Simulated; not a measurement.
How long does CCSD(T) take for N2HF?

N2HF (SMILES F.N#N) has 4 atoms, and is taken here as neutral and with spin multiplicity 1. A run at the CCSD(T)/def2-TZVPPD level (131 basis functions) took 4.3 s, on 2 threads of an Arm Neoverse V1. Every run below took under ten seconds.

Neighbour distances: N–N 1.09 Å, F–H 0.92 Å. No bond of normal length joins HF and N2, which come within 2.03 Å. Single points, run with an electronic-structure code. Each run used 2 threads of an Arm Neoverse V1.

Method     Basis                        Energy (hartree)  Correlation energy (hartree)  HOMO–LUMO gap (eV)  Wall time  Notes
PBE-D4     def2-TZVPPD (131 functions)  −209.85380        –                             –                   0.65 s
revPBE-D4  def2-TZVPPD (131 functions)  −210.01437        –                             –                   0.70 s
B97M-V     def2-TZVPPD (131 functions)  −210.01121        –                             –                   2.4 s
r²SCAN-D4  def2-TZVPPD (131 functions)  −209.96505        –                             –                   1.4 s
HF         STO-3G (16 functions)        −206.06554        –                             –                   0.05 s
HSE06-D4   def2-TZVPPD (131 functions)  −209.83822        –                             –                   1.0 s
PBE0-D4    def2-TZVPPD (131 functions)  −209.84750        –                             10.17               0.80 s
ωB97M-V    def2-TZVPPD (131 functions)  −210.01970        –                             –                   2.4 s
B2PLYP     def2-TZVPPD (131 functions)  −209.94789        –                             –                   1.6 s      3 frozen orbitals
MP2        def2-QZVPPD (225 functions)  −209.76163        −0.69589                      –                   3.3 s      3 frozen orbitals
CCSD(T)    def2-TZVPPD (131 functions)  −209.73072        −0.67321                      –                   4.3 s      3 frozen orbitals

On like hardware and at like settings, ωB97M-V/def2-TZVPPD took about as long as B97M-V/def2-TZVPPD, B2PLYP/def2-TZVPPD about 0.66 times as long and CCSD(T)/def2-TZVPPD about 1.8 times as long. A ratio under one can come from fewer iterations or a quieter host. No ratio to B97M-V/def2-TZVPPD is drawn for PBE0-D4/def2-TZVPPD or MP2/def2-QZVPPD, because of different settings or a very short run.

The CCSD(T)/def2-TZVPPD run was launched with:
    dft run in.yaml --threads 2 --pin off --events-out ev --progress --plain --max-ram 5222MiB

Times are wall-clock times, each measured once on a host shared with other jobs, which makes it rough. The program was a development build of December 2026, and later builds may differ in speed. Unless noted, its times include a search for a lower state from other starts. The results hold for the settings shown, and need not be converged.
